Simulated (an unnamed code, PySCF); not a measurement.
# How long does RPA@PBE take for C9H27NSi3?

C9H27NSi3 (SMILES C[Si](C)(C)N([Si](C)(C)C)[Si](C)(C)C) has 40 atoms, and is taken here as neutral and with spin multiplicity 1. A run at the RPA@PBE/def2-TZVPP level (814 basis functions) needed 8.5 s in the unnamed code, on one NVIDIA H100 GPU and 11 threads of an AMD EPYC 7R13 (Zen 3).

Neighbour distances: Si–N 1.75 Å, Si–C 1.88 Å, C–H 1.09 Å. Single points, computed with the unnamed code. Each one ran with one NVIDIA H100 GPU and 11 threads of an AMD EPYC 7R13 (Zen 3).

| Method | Basis | Energy (hartree) | Correlation energy (hartree) | HOMO–LUMO gap (eV) | Dipole (D) | Wall time | Notes |
| --- | --- | --- | --- | --- | --- | --- | --- |
| LDA | def2-TZVPP (814 functions) | −1275.47009 | – | 5.36 | – | 3.3 s |  |
| BLYP-D4 | def2-TZVPP (814 functions) | −1282.64833 | – | 5.38 | – | 3.5 s |  |
| B97M-V | def2-TZVPP (814 functions) | −1282.63999 | – | 5.86 | – | 5.5 s |  |
| r²SCAN-D4 | def2-TZVPP (814 functions) | −1282.52395 | – | 6.35 | 0.02 | 4.8 s | also forces |
| HSE06-D4 | def2-TZVPP (814 functions) | −1281.94948 | – | 6.73 | – | 3.9 s |  |
| PBE0-D4 | def2-TZVPP (814 functions) | −1281.99872 | – | 7.49 | – | 3.8 s |  |
| ωB97X-V | def2-TZVPP (814 functions) | −1282.60141 | – | 11.58 | – | 6.5 s |  |
| B2PLYP | def2-TZVPP (814 functions) | −1282.07436 | – | – | – | 6.5 s | 25 frozen orbitals |
| MP2 | def2-TZVPP (814 functions) | −1280.36742 | −2.20696 | – | – | 4.2 s | 25 frozen orbitals |
| RPA@PBE | def2-TZVPP (814 functions) | −1281.77569 | −3.75528 | – | – | 8.5 s | 25 frozen orbitals |
| CCSD(T) | def2-SVP (329 functions) | −1279.40297 | −2.01689 | – | – | 12 s | 25 frozen orbitals |

No ratio to LDA/def2-TZVPP is drawn for the higher levels, because of different settings or a GPU on a shared host.

Another geometry was used too. Neighbour distances: Si–N 1.77 Å, Si–C 1.88 to 1.89 Å, C–H 1.10 Å. NMR calculations, computed with PySCF 2.14.0 (with in-house routines). Settings: pcSseg-2 (867 functions); density fitting. Hardware for each run: 4 threads of an Arm Neoverse V2.

| Method | Mean C shielding (ppm) | Mean H shielding (ppm) | HOMO–LUMO gap (eV) |
| --- | --- | --- | --- |
| KT3 | 175.9 | 31.16 | 5.03 |
| PBE0 | 178.4 | 31.05 | 7.03 |

The RPA@PBE/def2-TZVPP run was launched with `dft run in.yaml --threads 11 --pin off --events-out ev --progress --plain --max-ram 174080MiB --backend cuda --devices 0, --max-vram 75GiB`.

Times are wall-clock times, each measured once on a host shared with other jobs, which makes it rough. The unnamed code was a development build of December 2026, and later builds may differ in speed. Unless noted, its times include a search for a lower state from other starts. Results belong to these settings; their convergence is not shown here.
